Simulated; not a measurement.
# What HF and r²SCAN cost for CH6BKSi

CH6BKSi (SMILES BC[SiH2][K]) has 10 atoms, and is taken here as neutral and with spin multiplicity 1. A run at the r²SCAN-D4/def2-SVP level (100 basis functions) finished in 1.9 s, on 2 threads of an Arm Neoverse V2. Every run below took under ten seconds.

Neighbour distances include: K–Si 3.09 Å, Si–C 1.96 Å, B–C 1.52 Å, Si–H 1.48 to 1.49 Å. Single points, run with an electronic-structure code. Each one ran with 2 threads of an Arm Neoverse V2.

| Method | Basis | Energy (hartree) | Wall time | Notes |
| --- | --- | --- | --- | --- |
| r²SCAN-D4 | def2-SVP (100 functions) | −955.62365 | 1.9 s | no search from other starts |
| HF | STO-3G (38 functions) | −943.94413 | 0.14 s |  |

No ratio is drawn from the two times, since the runs differ in settings.

The r²SCAN-D4/def2-SVP run was launched with `dft run input.yaml --threads 2 --pin off --max-ram 4350MiB --events-out events.jsonl --progress --plain --runs-dir runs`.

Times are wall-clock times, each measured once on a host shared with other jobs, which makes it rough. The times of the program are those of a development build of December 2026. Unless noted, its times include a search for a lower state from other starts. Results belong to these settings; their convergence is not shown here.
